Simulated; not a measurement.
# How long does RPA@HF take for TiH2S2Cl2?

TiH2S2Cl2 has 7 atoms, and is taken here with a charge of −1 and with spin multiplicity 2. A run at the RPA@HF/def2-SVPD level (158 basis functions) needed 25 s, on 4 threads of an Arm Neoverse V1. Every run below took under a minute.

Neighbour distances: Ti–Cl 2.16 to 2.17 Å, Ti–S 2.24 to 2.25 Å, S–H 1.36 Å. Single point, computed with an electronic-structure code. Settings: def2-TZVPD (250 functions); unrestricted; no search from other starts. PBE0 took 25 s on 2 threads of an Intel Xeon 6975P-C (Granite Rapids). Result: energy −2567.02425 hartree.

Another geometry was used too. Neighbour distances: Ti–Cl 2.11 to 2.25 Å, Ti–S 2.24 to 2.36 Å, S–H 1.31 to 1.45 Å. The geometry need not be a minimum. Single point, run with an electronic-structure code. Settings: def2-SVPD (158 functions); unrestricted. RPA@HF (25 frozen orbitals) took 25 s on 4 threads of an Arm Neoverse V1. Result: energy −2564.24930 hartree, correlation energy −0.93619 hartree.

The RPA@HF/def2-SVPD run was launched with `dft run in.yaml --threads 4 --pin off --events-out ev --progress --plain --max-ram 10444MiB`.

Each time is the wall time of a single run on a shared host, where other jobs can slow it. The times of the program are those of a development build of December 2026. Unless noted, its times include a search for a lower state from other starts. Results belong to these settings; their convergence is not shown here.
